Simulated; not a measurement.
# How long does r²SCAN take for Ca2OsH6?

The system is a crystal of composition Ca2OsH6. A relaxation of cell and atoms at the r²SCAN level (9 atoms, 6×6×6 k mesh) finished in 24 s, on 1 thread of an Arm Neoverse V2.

Starting cell: 9 atoms, space group Fm-3m, edges of 5.112 Å, angles of 60°, 10.50 Å³ per atom. Relaxations of cell and atoms, computed with an electronic-structure code. Settings: a 6×6×6 k mesh; no spin polarisation.
- PBE (plane waves to 420 eV with PAW; also fields on a grid): 24 s on 1 thread of an Arm Neoverse N1; relaxed volume 10.56 Å³/atom, gap 2.68 eV
- PBEsol (plane waves to 420 eV with PAW; also fields on a grid): 4.5 s on 4 threads of an Arm Neoverse V1; relaxed volume 10.16 Å³/atom, gap 2.64 eV
- r²SCAN (plane waves to 500 eV with PAW): 24 s on 1 thread of an Arm Neoverse V2; relaxed volume 10.42 Å³/atom, gap 3.11 eV

No ratio to PBE is drawn for r²SCAN, since the runs differ in hardware and settings.

The r²SCAN run was launched with `dft run input.yaml --threads 1 --pin off --max-ram 2560MiB --backend cpu --events-out ev --progress --plain --runs-dir out`.

Times are wall-clock times, each measured once on a shared host, where other jobs can slow it. The times of the program are those of a development build of December 2026. Gaps are read on the k mesh, which can miss the band edges. The results hold for the settings shown, and need not be converged.
